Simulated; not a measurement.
How long does HSE06 take for Ba4Sr5Ti9O27?

The system is a periodic cell of composition Ba4Sr5Ti9O27. A run at the HSE06 level (135 atoms, 1×1×1 k mesh) took 68 s, on one NVIDIA GB200 GPU and 8 threads of an Arm Neoverse V2. Every run below took under five minutes.

Cell: 135 atoms, space group P1, edges of 11.776 Å, angles of 90°, 12.10 Å³ per atom. Single point with forces, populations and analysis of states, computed with an electronic-structure code. Settings: plane waves to 420 eV with PAW; a 1×1×1 k mesh; no spin polarisation. HSE06 took 68 s on one NVIDIA GB200 GPU and 8 threads of an Arm Neoverse V2. Result: gap 3.46 eV, largest force 0.036 eV/Å.

Starting cell: 135 atoms, space group P1, edges of 11.778 Å, angles of 90°, 12.10 Å³ per atom. Relaxation of the atoms and part of the cell, run with an electronic-structure code. Further output: populations. Settings: plane waves to 420 eV with PAW; a 1×1×1 shifted k mesh; no spin polarisation. PBEsol took 6.4 s on one NVIDIA GB200 GPU and 8 threads of an Arm Neoverse V2. Result: relaxed volume 12.10 Å³/atom, gap 2.73 eV.

The HSE06 run was launched with:
    dft run in.yaml --threads 8 --pin off --max-ram 118750MiB --runs-dir r --events-out ev --progress --plain --backend cuda --devices 0, --max-vram 170GiB

Each time is the wall time of a single run on a host shared with other jobs, which makes it rough. Other jobs may have used the GPU too. The program was a development build of December 2026, and later builds may differ in speed. Gaps are read on the k mesh, which can miss the band edges. The results hold for the settings shown, and need not be converged.
